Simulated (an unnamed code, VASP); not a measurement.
# Sr2SeS at 2 levels of theory: results, times and hardware

The system is a crystal of composition Sr2SeS. A relaxation of cell and atoms at the r²SCAN+rVV10 level (8 atoms, 4×4×4 k mesh) took 92 s in the unnamed code, on 4 threads of an Arm Neoverse V1.

Starting cell: 8 atoms, space group Cmcm, edges of 5.563, 5.563 and 8.027 Å, angles of 90°, 90° and 91.1°, 31.05 Å³ per atom. Relaxation of cell and atoms, computed with the unnamed code. Settings: plane waves to 500 eV with PAW; a 4×4×4 k mesh; no spin polarisation. r²SCAN+rVV10 took 92 s on 4 threads of an Arm Neoverse V1. Result: relaxed volume 31.46 Å³/atom, gap 1.99 eV.

The cell is the same as at the start above. Single point with forces and stress, computed with VASP 6.6.1. Settings: plane waves to 500 eV with PAW (S, Se, Sr_sv); a 4×4×4 k mesh; no spin polarisation; PBEsol with 1 MPI rank on an Intel Xeon. Result: gap 1.53 eV, pressure 0.2 GPa, largest force 0.010 eV/Å.

The r²SCAN+rVV10 run was launched with `dft run input.yaml --threads 4 --pin off --max-ram 4608MiB --backend cpu --events-out ev --progress --plain --runs-dir out`.

Each time is the wall time of a single run on a shared host, where other jobs can slow it. The unnamed code was a development build of December 2026, and later builds may differ in speed. Gaps are read on the k mesh, which can miss the band edges. Results belong to these settings; their convergence is not shown here.
